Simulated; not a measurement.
What r²SCAN and CCSD(T) cost for C5H6N2O2

C5H6N2O2 (SMILES COc1ccnn1C=O) has 15 atoms, and is taken here as neutral and with spin multiplicity 1. A run at the CCSD(T)/def2-SVP level (156 basis functions) needed 2.6 min, on 2 threads of an Arm Neoverse V1. Every run below took under five minutes.

Neighbour distances include: C–O 1.19 to 1.41 Å, N–N 1.36 Å, C–N 1.31 to 1.40 Å, C–C 1.38 to 1.42 Å. Single points, run with an electronic-structure code. Hardware for each run: 2 threads of an Arm Neoverse V1.

Method   Basis                       Energy (hartree)  Correlation energy (hartree)  Wall time  Notes
MP2      def2-TZVPP (363 functions)  −453.24086        −1.65269                      28 s       9 frozen orbitals
CCSD(T)  def2-SVP (156 functions)    −452.49908        −1.43140                      2.6 min    9 frozen orbitals

No ratio is drawn from the two times, since the runs differ in settings.

Another geometry was used too. Neighbour distances include: C–O 1.19 to 1.41 Å, N–N 1.35 Å, C–N 1.30 to 1.38 Å, C–C 1.37 to 1.42 Å. Single point, computed with an electronic-structure code. Settings: def2-SVP (156 functions); no search from other starts. r²SCAN-D4 took 4.5 s on 2 threads of an Arm Neoverse V1. Result: energy −453.47255 hartree, HOMO–LUMO gap 4.21 eV.

The CCSD(T)/def2-SVP run was launched with:
    dft run input.yaml --threads 2 --pin off --max-ram 5220MiB --events-out events.jsonl --progress --plain --runs-dir runs

Each time is the wall time of a single run on a shared host, where other jobs can slow it. The times of the program are those of a development build of December 2026. Unless noted, its times include a search for a lower state from other starts. Results belong to these settings; their convergence is not shown here.
